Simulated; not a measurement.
# CdSiH3OBr: results and run times by method

CdSiH3OBr (SMILES [SiH3][O][Cd][Br]) has 7 atoms, and is taken here as neutral and with spin multiplicity 3, which need not be its ground state. A run at the ωB97M-V/def2-TZVPD level (207 basis functions) needed 4.0 min, on 4 threads of an Arm Neoverse V1. Every run below took under five minutes.

Neighbour distances: Cd–Br 2.39 Å, Cd–O 1.96 Å, Si–O 1.63 Å, Si–H 1.49 Å. Single points with forces, computed with an electronic-structure code. Settings: unrestricted. Each one ran with 4 threads of an Arm Neoverse V1.
- B3LYP (STO-3G, 62 functions): 3.4 s; energy −8321.58730 hartree, dipole 2.97 D
- ωB97M-V (def2-TZVPD, 207 functions; core potential): 4.0 min; energy −3108.13911 hartree, dipole 6.31 D

No ratio is drawn from the two times, since the runs differ in settings.

The ωB97M-V/def2-TZVPD run was launched with `dft run in.yaml --threads 4 --pin off --events-out ev --progress --plain --max-ram 10444MiB`.

Each time is the wall time of a single run on a shared host, where other jobs can slow it. The program was a development build of December 2026, and later builds may differ in speed. Unless noted, its times include a search for a lower state from other starts. The results hold for the settings shown, and need not be converged.
